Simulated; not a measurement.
# C2H4Si: results and run times by method

C2H4Si (SMILES [CH2]C=[SiH-]) has 7 atoms, and is taken here with a charge of −1 and with spin multiplicity 2. A run at the CCSD(T)/def2-SVPD level (96 basis functions) needed 26 s, on 2 threads of an AMD EPYC (Zen 3). Every run below took under a minute.

Neighbour distances: Si–C 1.90 Å, C–C 1.38 Å, Si–H 1.57 Å, C–H 1.11 Å. Single points, computed with an electronic-structure code. Settings: unrestricted. Each run used 2 threads of an AMD EPYC (Zen 3).

| Method | Basis | Energy (hartree) | Correlation energy (hartree) | Wall time | Notes |
| --- | --- | --- | --- | --- | --- |
| PBE0 | def2-TZVPD (153 functions) | −367.86731 | – | 18 s | also forces |
| MP2 | def2-TZVPPD (190 functions) | −367.39617 | −0.43316 | 9.9 s | 7 frozen orbitals |
| CCSD(T) | def2-SVPD (96 functions) | −367.21256 | −0.43526 | 26 s | 7 frozen orbitals |

No ratio to PBE0/def2-TZVPD is drawn for MP2/def2-TZVPPD or CCSD(T)/def2-SVPD, since the runs differ in settings. The highest filled level lies above zero in at least one run, where the extra charge is then held only by the finite basis. ⟨S²⟩ of the unrestricted determinant reaches 0.94, against 0.75 for a pure spin state.

Another geometry was used too. Neighbour distances: Si–C 1.82 Å, C–C 1.36 Å, Si–H 1.50 Å, C–H 1.08 to 1.10 Å. Single point, run with an electronic-structure code. Settings: def2-SVPD (96 functions); unrestricted; no search from other starts. r²SCAN-D4 took 5.7 s on 2 threads of an AMD EPYC (Zen 3). Result: energy −367.82820 hartree.

The CCSD(T)/def2-SVPD run was launched with `dft run input.yaml --threads 2 --pin off --max-ram 4350MiB --events-out events.jsonl --progress --plain --runs-dir runs`.

Each time is the wall time of a single run on a shared host, where other jobs can slow it. The times of the program are those of a development build of December 2026. Unless noted, its times include a search for a lower state from other starts. Results belong to these settings; their convergence is not shown here.
